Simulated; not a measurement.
# Sr2O2: results and run times by method

Sr2O2 has 4 atoms, and is taken here as neutral and with spin multiplicity 1. A run at the CCSD(T)/def2-TZVPP level (142 basis functions) finished in 26 s, on 4 threads of an Arm Neoverse V2, building on an earlier run.

Neighbour distances: Sr–Sr 3.25 Å, Sr–O 2.17 Å. Single points, run with an electronic-structure code. Settings: core potential; started from an earlier run. Hardware for each run: 4 threads of an Arm Neoverse V2.

| Method | Basis | Energy (hartree) | Correlation energy (hartree) | HOMO–LUMO gap (eV) | Wall time | Notes |
| --- | --- | --- | --- | --- | --- | --- |
| LDA | def2-TZVP (128 functions) | −210.80159 | – | 2.07 | 0.60 s | no search from other starts |
| PBE-D4 | def2-TZVP (128 functions) | −211.91029 | – | 1.88 | 1.1 s | no search from other starts |
| B97M-V | def2-TZVP (128 functions) | −212.02729 | – | 1.99 | 4.3 s | no search from other starts |
| r²SCAN-D4 | def2-TZVP (128 functions) | −212.00969 | – | 2.40 | 2.2 s | no search from other starts |
| LC-ωPBE | def2-TZVP (128 functions) | −211.98641 | – | 7.21 | 1.3 s | no search from other starts |
| PBE0-D4 | def2-TZVP (128 functions) | −211.86909 | – | 3.55 | 1.9 s | also forces |
| r²SCAN0-D4 | def2-TZVP (128 functions) | −211.92718 | – | 3.93 | 2.5 s | no search from other starts |
| B2PLYP | def2-TZVP (128 functions) | −211.80011 | – | – | 2.2 s | 2 frozen orbitals; no search from other starts |
| MP2 | def2-TZVP (128 functions) | −211.41525 | −0.86531 | – | 0.80 s | 2 frozen orbitals; no search from other starts |
| RPA@PBE | def2-TZVP (128 functions) | −211.73982 | −1.25383 | – | 2.0 s | 2 frozen orbitals; no search from other starts |
| CCSD(T) | def2-TZVPP (142 functions) | −211.54153 | −0.98653 | – | 26 s | 2 frozen orbitals; no search from other starts |

No ratio to PBE-D4/def2-TZVP is drawn for the higher levels, because of different settings or a start from an earlier run.

The CCSD(T)/def2-TZVPP run was launched with `dft run in.yaml --threads 4 --pin off --events-out ev --progress --plain --max-ram 3916MiB`.

Each time is the wall time of a single run on a host shared with other jobs, which makes it rough. The times of the program are those of a development build of December 2026. Unless noted, its times include a search for a lower state from other starts. Results belong to these settings; their convergence is not shown here.
